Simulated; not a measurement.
# How long does r²SCAN take for C3H3GaLi?

C3H3GaLi has 8 atoms, and is taken here with a charge of −1 and with spin multiplicity 1. A run at the r²SCAN-D4/def2-SVPD level (134 basis functions) finished in 3.9 s, on 2 threads of an Arm Neoverse V1. Every run below took under ten seconds.

Neighbour distances: C–C 1.28 to 1.40 Å, Li–C 1.86 to 2.13 Å, C–H 1.10 Å. No bond of normal length joins C3H2Li, Ga and H, which come within 2.29 Å. Single points, run with an electronic-structure code. Hardware for each run: 2 threads of an Arm Neoverse V1.
- r²SCAN-D4 (def2-SVPD, 134 functions; no search from other starts): 3.9 s; energy −2047.94312 hartree
- HF (STO-3G, 41 functions): 1.0 s; energy −2021.70643 hartree

No cost ratio is given, since the runs differ in settings.

The r²SCAN-D4/def2-SVPD run was launched with `dft run input.yaml --threads 2 --pin off --max-ram 4350MiB --events-out events.jsonl --progress --plain --runs-dir runs`.

Times are wall-clock times, each measured once on a host shared with other jobs, which makes it rough. The times of the program are those of a development build of December 2026. Unless noted, its times include a search for a lower state from other starts. Results belong to these settings; their convergence is not shown here.
